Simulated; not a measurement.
# What PBE and PBE0 cost for CAuClO

CAuClO has 4 atoms, and is taken here as neutral and with spin multiplicity 3, which need not be its ground state. A run at the PBE0-D4/def2-TZVP level (139 basis functions) needed 13 s, on 4 threads of an Intel Xeon Platinum 8581C (Emerald Rapids).

Neighbour distances: Au–Cl 2.23 Å, Au–C 1.88 Å, C–O 1.14 Å. Single points, computed with an electronic-structure code. Settings: def2-TZVP (139 functions); unrestricted; no search from other starts; core potential. Each one ran with 4 threads of an Intel Xeon Platinum 8581C (Emerald Rapids).
- PBE-D4 (started from an earlier run): 6.0 s; energy −708.96854 hartree
- r²SCAN-D4 (started from an earlier run): 18 s; energy −709.20004 hartree
- PBE0-D4: 13 s; energy −708.94074 hartree

No ratio to PBE-D4 is drawn for r²SCAN-D4 or PBE0-D4, because of different settings or a start from an earlier run.

The PBE0-D4 run was launched with `dft run in.yaml --threads 4 --pin off --events-out ev --progress --plain --max-ram 3916MiB`.

Times are wall-clock times, each measured once on a host shared with other jobs, which makes it rough. The program was a development build of December 2026, and later builds may differ in speed. The results hold for the settings shown, and need not be converged.
